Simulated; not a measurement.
# Timings for Cu2Zn: PBE, CCSD(T) and more

Cu2Zn has 3 atoms, and is taken here with a charge of −1 and with spin multiplicity 2. A run at the CCSD(T)/def2-TZVPD level (147 basis functions) needed 16 s, on 4 threads of an Arm Neoverse V2, building on an earlier run.

Neighbour distances: Cu–Zn 2.40 Å. Single points, computed with an electronic-structure code. Settings: def2-TZVPD (147 functions); unrestricted; no search from other starts; started from an earlier run. Each one ran with 4 threads of an Arm Neoverse V2.

| Method | Energy (hartree) | Correlation energy (hartree) | Wall time | Notes |
| --- | --- | --- | --- | --- |
| PBE-D4 | −5059.75842 | – | 2.7 s | also forces |
| r²SCAN-D4 | −5060.44971 | – | 6.0 s |  |
| B3LYP-D4 | −5060.65351 | – | 4.5 s |  |
| PBE0-D4 | −5059.74816 | – | 4.6 s |  |
| r²SCAN0-D4 | −5060.29351 | – | 9.5 s |  |
| CCSD(T) | −5056.86252 | −1.19127 | 16 s | 27 frozen orbitals |

No ratio to PBE-D4 is drawn for the higher levels, since the runs differ in settings. The highest filled level lies above zero in at least one run, where the extra charge is then held only by the finite basis. ⟨S²⟩ of the unrestricted determinant reaches 1.10, against 0.75 for a pure spin state.

The CCSD(T) run was launched with `dft run in.yaml --threads 4 --pin off --events-out ev --progress --plain --max-ram 3916MiB`.

Times are wall-clock times, each measured once on a host shared with other jobs, which makes it rough. The times of the program are those of a development build of December 2026. The results hold for the settings shown, and need not be converged.
